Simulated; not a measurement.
# CH2NO: results and run times by method

CH2NO has 5 atoms, and is taken here as neutral and with spin multiplicity 2. A run at the CCSDT(Q)/cc-pVDZ level (52 basis functions) took 13 s, on one NVIDIA H100 GPU and 2 threads of an AMD EPYC 7R13 (Zen 3). Every run below took under a minute.

Neighbour distances: C–N 1.16 Å, O–H 0.96 to 1.04 Å. No bond of normal length joins H2O and CN, which come within 1.57 Å. The geometry need not be a minimum. Single points, computed with an electronic-structure code. Settings: cc-pVDZ (52 functions).

| Method | Energy (hartree) | Correlation energy (hartree) | Dipole (D) | Wall time | Hardware | Notes |
| --- | --- | --- | --- | --- | --- | --- |
| PBE | −168.95919 | – | – | 6.0 s | 1 thread, AMD EPYC 7R13 (Zen 3) | unrestricted |
| r²SCAN | −169.05757 | – | 2.25 | 6.0 s | 1 thread, AMD EPYC 7R13 (Zen 3) | unrestricted; also forces |
| HF | −168.21395 | – | – | 1.3 s | 1 thread, AMD EPYC 7R13 (Zen 3) | unrestricted |
| B3LYP | −169.14311 | – | – | 1.9 s | 1 thread, AMD EPYC 7R13 (Zen 3) | unrestricted |
| HSE06 | −168.94043 | – | – | 2.0 s | 1 thread, AMD EPYC 7R13 (Zen 3) | unrestricted |
| PBE0 | −168.94792 | – | 2.28 | 2.2 s | 1 thread, AMD EPYC 7R13 (Zen 3) | unrestricted; also forces |
| B2PLYP | −168.98815 | – | – | 2.4 s | 1 thread, AMD EPYC 7R13 (Zen 3) | 3 frozen orbitals; unrestricted |
| RPA@PBE | −168.91826 | −0.76102 | – | 7.0 s | 1 thread, AMD EPYC 7R13 (Zen 3) | 3 frozen orbitals; unrestricted |
| MRCISD+Q(3,3) | −168.70258 | – | – | 17 s | 1 × NVIDIA H100 + 2 threads, AMD EPYC 7R13 (Zen 3) | frozen core; restricted open-shell |
| CCSD(T) | −168.71943 | −0.52454 | – | 16 s | 1 thread, AMD EPYC 7R13 (Zen 3) | 3 frozen orbitals; restricted open-shell; also forces |
| CCSDT(Q) | −168.72303 | −0.50908 | – | 13 s | 1 × NVIDIA H100 + 2 threads, AMD EPYC 7R13 (Zen 3) | 3 frozen orbitals; unrestricted |

No ratio to PBE is drawn for the higher levels, because of different hardware or settings or searches for a lower state. ⟨S²⟩ of the unrestricted determinant reaches 1.11, against 0.75 for a pure spin state. The T1 diagnostic reaches 0.066, so coupled cluster is less dependable here than usual.

The CCSDT(Q) run was launched with `dft run in.yaml --threads 2 --pin off --events-out ev --progress --plain --max-ram 24576MiB --backend cuda --devices 0, --max-vram 18GiB`.

Times are wall-clock times, each measured once on a host shared with other jobs, which makes it rough. Other jobs may have used the GPU too. The program was a development build of December 2026, and later builds may differ in speed. Unless noted, its times include a search for a lower state from other starts. Results belong to these settings; their convergence is not shown here.
